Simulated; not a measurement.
# C2H6BN at 6 levels of theory: results, times and hardware

C2H6BN (SMILES B=NCC) has 10 atoms, and is taken here as neutral and with spin multiplicity 1. A run at the CCSD(T)/def2-TZVPP level (208 basis functions) took 83 s, on 2 threads of an Arm Neoverse V1. Every run below took under five minutes.

Neighbour distances include: C–N 1.41 Å, B–N 1.23 Å, C–C 1.52 Å, C–H 1.09 to 1.10 Å. Single points, computed with an electronic-structure code. Settings: def2-TZVPP (208 functions). Hardware for each run: 2 threads of an Arm Neoverse V1.

| Method | Energy (hartree) | Correlation energy (hartree) | HOMO–LUMO gap (eV) | Wall time | Notes |
| --- | --- | --- | --- | --- | --- |
| PBE-D4 | −159.26939 | – | – | 2.7 s |  |
| r²SCAN-D4 | −159.38593 | – | – | 4.6 s |  |
| B3LYP-D4 | −159.50985 | – | – | 2.6 s |  |
| PBE0-D4 | −159.28916 | – | 8.42 | 2.8 s |  |
| ωB97M-V | −159.40669 | – | – | 9.5 s |  |
| CCSD(T) | −159.13402 | −0.70924 | – | 83 s | 4 frozen orbitals |

With matching settings and hardware, r²SCAN-D4 took about 1.7 times as long as PBE-D4, ωB97M-V about 3.6 times and CCSD(T) about 31 times.

The CCSD(T) run was launched with `dft run in.yaml --threads 2 --pin off --events-out ev --progress --plain --max-ram 4352MiB`.

Times are wall-clock times, each measured once on a shared host, where other jobs can slow it. The program was a development build of December 2026, and later builds may differ in speed. Unless noted, its times include a search for a lower state from other starts. The results hold for the settings shown, and need not be converged.
